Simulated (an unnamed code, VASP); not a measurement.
What r²SCAN cost for Au5B

The system is a slab of composition Au5B. A run at the r²SCAN level (6 atoms, 12×11×1 k mesh) needed 45 min in VASP, with 1 MPI rank on an AMD EPYC (Zen 5).

Cell: 6 atoms, edges of 2.840, 2.919 and 28.714 Å, angles of 90°, 90° and 119.1°. Single point with forces and stress, run with VASP 6.6.1. Settings: plane waves to 460 eV with PAW (Au, B); a 12×11×1 k mesh; no spin polarisation. r²SCAN took 45 min with 1 MPI rank on an AMD EPYC (Zen 5). Result: no gap, largest force 0.045 eV/Å.

The time of r²SCAN includes a first step with PBE, which took 9.5 min.

Another structure of this composition: 6 atoms, edges of 2.865, 2.865 and 28.581 Å, angles of 90°, 90° and 120°. Single point with forces and stress, computed with the unnamed code. Settings: plane waves to 420 eV with PAW; a 12×12×1 k mesh; no spin polarisation; PBEsol. Result: no gap, largest force 0.137 eV/Å.

Each step of the r²SCAN run was launched with:
    mpirun -np 1 vasp_std > vasp.out

Each time is the wall time of a single run on a shared host, where other jobs can slow it. The unnamed code was a development build of December 2026. Results belong to these settings; their convergence is not shown here.
